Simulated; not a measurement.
# Timings for W2O2: PBE, RPA@PBE and more

W2O2 has 4 atoms, and is taken here with a charge of +1 and with spin multiplicity 4, which need not be its ground state. A run at the RPA@PBE/def2-TZVP level (142 basis functions) took 5.0 s, on 4 threads of an Arm Neoverse V2, building on an earlier run. Every run below took under a minute.

Neighbour distances: W–W 2.31 Å, W–O 1.85 to 2.01 Å. Single points, computed with an electronic-structure code. Settings: def2-TZVP (142 functions); unrestricted; no search from other starts; core potential; started from an earlier run. Each run used 4 threads of an Arm Neoverse V2.

| Method | Energy (hartree) | Correlation energy (hartree) | Wall time | Notes |
| --- | --- | --- | --- | --- |
| BLYP-D4 | −284.38215 | – | 3.6 s |  |
| PBE-D4 | −284.34488 | – | 3.2 s |  |
| B97M-V | −284.33230 | – | 11 s |  |
| r²SCAN-D4 | −284.40185 | – | 7.5 s |  |
| HSE06-D4 | −284.19899 | – | 4.0 s |  |
| PBE0-D4 | −284.20497 | – | 4.8 s |  |
| RPA@PBE | −283.84320 | −1.71044 | 5.0 s | 2 frozen orbitals |

No ratio to PBE-D4 is drawn for the higher levels, because of a start from an earlier run. ⟨S²⟩ of the unrestricted determinant reaches 4.16, against 3.75 for a pure spin state.

The RPA@PBE run was launched with `dft run in.yaml --threads 4 --pin off --events-out ev --progress --plain --max-ram 3916MiB`.

Times are wall-clock times, each measured once on a host shared with other jobs, which makes it rough. The program was a development build of December 2026, and later builds may differ in speed. The results hold for the settings shown, and need not be converged.
